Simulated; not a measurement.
# HfBr2F2: results and run times by method

HfBr2F2 (SMILES [F][Hf]([F])([Br])[Br]) has 5 atoms, and is taken here as neutral and with spin multiplicity 3, which need not be its ground state. A run at the PBE0/def2-TZVPD level (237 basis functions) took 34 s, on 2 threads of an Intel Xeon 6975P-C (Granite Rapids). Every run below took under a minute.

Neighbour distances: Hf–Br 2.49 Å, Hf–F 1.89 Å. Single point, computed with an electronic-structure code. Settings: def2-TZVPD (237 functions); unrestricted; core potential. PBE0 took 34 s on 2 threads of an Intel Xeon 6975P-C (Granite Rapids). Result: energy −5395.44907 hartree.

Another geometry was used too. Neighbour distances: Hf–Br 2.80 to 2.81 Å, Hf–F 1.80 Å. Single point, computed with an electronic-structure code. Settings: def2-SVP (124 functions); unrestricted; no search from other starts; core potential. r²SCAN-D4 took 4.5 s on 2 threads of an Intel Xeon 6975P-C (Granite Rapids). Result: energy −5395.27960 hartree.

The PBE0/def2-TZVPD run was launched with `dft run input.yaml --threads 2 --pin off --max-ram 5220MiB --events-out events.jsonl --progress --plain --runs-dir runs`.

Each time is the wall time of a single run on a host shared with other jobs, which makes it rough. The times of the program are those of a development build of December 2026. Unless noted, its times include a search for a lower state from other starts. Results belong to these settings; their convergence is not shown here.
